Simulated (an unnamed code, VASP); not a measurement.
What PBE and HSE06 cost for Ga2AsP

The system is a crystal of composition Ga2AsP. A run at the HSE06 level (8 atoms, 4×2×4 k mesh) needed 2.2 min in the unnamed code, on 4 threads of an Arm Neoverse V2.

Cell: 8 atoms, space group Pmn2_1, edges of 3.932, 7.863 and 5.551 Å, angles of 90°, 21.45 Å³ per atom. Single points with forces, stress and bands on a path, run with the unnamed code. Settings: no spin polarisation. Hardware for each run: 4 threads of an Arm Neoverse V2.

Method  Basis        k mesh  Gap (eV)  Pressure (GPa)  Largest force (eV/Å)  Wall time  Notes
PBE     PAW, 420 eV  6×4×6   1.06      2.6             0.047                 30 s       also fields on a grid
r²SCAN  PAW, 500 eV  6×4×6   1.58      0.0             0.002                 23 s
HSE06   PAW, 420 eV  4×2×4   2.01      0.8             0.009                 2.2 min
PBE0    PAW, 420 eV  4×2×4   2.64      0.5             0.009                 2.2 min

No ratio to PBE is drawn for r²SCAN, HSE06 or PBE0, since the runs differ in settings.

The cell is the same as above. Single points with forces and stress, run with VASP 6.6.1. Settings: no spin polarisation.

Method  Basis                      k mesh  Gap (eV)  Pressure (GPa)  Largest force (eV/Å)  Notes
PBE     PAW (As, Ga_d, P), 500 eV  6×4×6   1.06      2.7             0.063                 also fields on a grid
r²SCAN  PAW (As, Ga_d, P), 550 eV  6×4×6   1.56      0.0             0.030
PBE0    PAW (As, Ga_d, P), 400 eV  4×2×4   2.67      0.1             0.009

Starting cell: 8 atoms, space group Pmn2_1, edges of 3.979, 7.957 and 5.616 Å, angles of 90°, 22.22 Å³ per atom. Relaxation of cell and atoms, computed with the unnamed code. Further output: fields on a grid. Settings: plane waves to 500 eV with PAW; a 6×4×4 k mesh; no spin polarisation. r²SCAN took 74 s on 4 threads of an Arm Neoverse V2. Result: relaxed volume 21.45 Å³/atom, gap 1.58 eV.

The HSE06 run was launched with:
    dft run input.yaml --threads 4 --pin off --max-ram 6451MiB --backend cpu --events-out ev --progress --plain --runs-dir out

Times are wall-clock times, each measured once on a host shared with other jobs, which makes it rough. The unnamed code was a development build of December 2026, and later builds may differ in speed. Gaps are read on the k mesh, which can miss the band edges. The results hold for the settings shown, and need not be converged.
